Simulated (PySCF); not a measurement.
# C4H7NS at 2 levels of theory: results, times and hardware

C4H7NS (SMILES C=CN(C)C=S) has 13 atoms, and is taken here as neutral and with spin multiplicity 1. An NMR calculation at the B3LYP/pcSseg-1 level (144 basis functions) needed 12 s in PySCF, on 1 thread of an Intel Xeon Platinum 8488C (Sapphire Rapids). Every run below took under a minute.

Neighbour distances: C–S 1.63 Å, C–N 1.34 to 1.45 Å, C–C 1.33 Å, C–H 1.07 to 1.09 Å. NMR calculation, run with PySCF 2.14.0 (with in-house routines). Settings: pcSseg-1 (144 functions); density fitting. B3LYP took 12 s on 1 thread of an Intel Xeon Platinum 8488C (Sapphire Rapids). Result: mean C shielding 64.9 ppm, mean H shielding 26.57 ppm, HOMO–LUMO gap 4.27 eV.

Another geometry was used too. Neighbour distances: C–S 1.63 Å, C–N 1.34 to 1.44 Å, C–C 1.33 Å, C–H 1.07 to 1.09 Å. NMR calculation, computed with PySCF 2.14.0 (with in-house routines). Settings: pcSseg-1 (144 functions); density fitting; continuum solvent, chloroform. BHandHLYP took 21 s on 1 thread of an Intel Xeon Platinum 8259CL (Cascade Lake). Result: mean C shielding 63.2 ppm, mean H shielding 26.55 ppm, HOMO–LUMO gap 7.05 eV.

Each time is the wall time of a single run on a host shared with other jobs, which makes it rough. The results hold for the settings shown, and need not be converged.
